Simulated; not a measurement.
# The cost of calculations on Ga12Al8N20

The system is an interface cell of composition Ga12Al8N20. A run at the r²SCAN level (40 atoms, 6×4×1 k mesh) needed 2.1 min, on 4 threads of an AMD EPYC (Zen 3). Every run below took under five minutes.

Cell: 40 atoms, edges of 3.190, 5.190 and 27.101 Å, angles of 90°. Single points, run with an electronic-structure code. Settings: a 6×4×1 k mesh; no spin polarisation. Each one ran with 4 threads of an AMD EPYC (Zen 3).
- PBE (plane waves to 420 eV with PAW): 65 s; gap 2.23 eV
- r²SCAN (plane waves to 500 eV with PAW): 2.1 min; gap 2.66 eV

No ratio is drawn from the two times, since the runs differ in settings.

The r²SCAN run was launched with `dft run input.yaml --threads 4 --pin off --max-ram 11776MiB --backend cpu --events-out ev --progress --plain --runs-dir out`.

Each time is the wall time of a single run on a host shared with other jobs, which makes it rough. The program was a development build of December 2026, and later builds may differ in speed. Gaps lie between the cell's highest filled and lowest empty level on the k mesh. Results belong to these settings; their convergence is not shown here.
